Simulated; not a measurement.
# Timings for C2H4BFZn: HF and r²SCAN

C2H4BFZn has 9 atoms, and is taken here as neutral and with spin multiplicity 1. A run at the r²SCAN-D4/def2-SVP level (107 basis functions) needed 2.3 s, on 2 threads of an Intel Xeon at 2.7 GHz. Every run below took under ten seconds.

Neighbour distances include: Zn–B 2.17 Å, B–F 1.36 Å, C–C 1.33 Å, B–C 1.56 Å. Single points, computed with an electronic-structure code. Each run used 2 threads of an Intel Xeon at 2.7 GHz.
- r²SCAN-D4 (def2-SVP, 107 functions; no search from other starts): 2.3 s; energy −1982.17645 hartree
- HF (STO-3G, 42 functions): 1.6 s; energy −1956.75364 hartree

No ratio is drawn from the two times, since the runs differ in settings.

The r²SCAN-D4/def2-SVP run was launched with `dft run input.yaml --threads 2 --pin off --max-ram 4350MiB --events-out events.jsonl --progress --plain --runs-dir runs`.

Each time is the wall time of a single run on a host shared with other jobs, which makes it rough. The program was a development build of December 2026, and later builds may differ in speed. Unless noted, its times include a search for a lower state from other starts. The results hold for the settings shown, and need not be converged.
